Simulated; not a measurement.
How long does CCSD(T) take for C2H7BS?

C2H7BS has 11 atoms, and is taken here as neutral and with spin multiplicity 1. A run at the CCSD(T)/def2-TZVPP level (233 basis functions) took 9.5 min, on 2 threads of an Arm Neoverse V1. Every run below took under ten minutes.

Neighbour distances include: C–S 1.85 Å, B–S 2.15 Å, B–C 1.56 to 1.58 Å, S–H 1.34 Å. Single points, computed with an electronic-structure code. Each run used 2 threads of an Arm Neoverse V1.

Method      Basis                       Energy (hartree)  Correlation energy (hartree)  HOMO–LUMO gap (eV)  Dipole (D)  Wall time  Notes
BLYP-D4     def2-TZVPP (233 functions)  −503.46115        –                             5.35                –           4.5 s
revPBE-D4   def2-TZVPP (233 functions)  −503.43728        –                             5.44                –           4.4 s
B97M-V      def2-TZVPP (233 functions)  −503.42916        –                             5.93                –           17 s
r²SCAN-D4   def2-TZVPP (233 functions)  −503.42139        –                             5.97                1.68        9.5 s      also forces
HSE06-D4    def2-TZVPP (233 functions)  −503.23188        –                             6.79                –           7.5 s
PBE0-D4     def2-TZVPP (233 functions)  −503.24701        –                             7.57                –           6.5 s
r²SCAN0-D4  def2-TZVPP (233 functions)  −503.41113        –                             7.94                –           9.5 s
B2PLYP      def2-TZVPP (233 functions)  −503.27994        –                             –                   –           11 s       8 frozen orbitals
MP2         def2-QZVPP (451 functions)  −502.77412        −0.68975                      –                   –           42 s       8 frozen orbitals
RPA@PBE     def2-TZVPP (233 functions)  −503.14161        −1.11557                      –                   –           9.0 s      8 frozen orbitals
CCSD(T)     def2-TZVPP (233 functions)  −502.79377        −0.72562                      –                   –           9.5 min    8 frozen orbitals

With matching settings and hardware, B2PLYP/def2-TZVPP took about 2.4 times as long as BLYP-D4/def2-TZVPP, RPA@PBE/def2-TZVPP about 2.0 times and CCSD(T)/def2-TZVPP about 130 times. No ratio to BLYP-D4/def2-TZVPP is drawn for r²SCAN-D4/def2-TZVPP or MP2/def2-QZVPP, since the runs differ in settings.

The CCSD(T)/def2-TZVPP run was launched with:
    dft run in.yaml --threads 2 --pin off --events-out ev --progress --plain --max-ram 4352MiB

Each time is the wall time of a single run on a host shared with other jobs, which makes it rough. The program was a development build of December 2026, and later builds may differ in speed. Unless noted, its times include a search for a lower state from other starts. The results hold for the settings shown, and need not be converged.
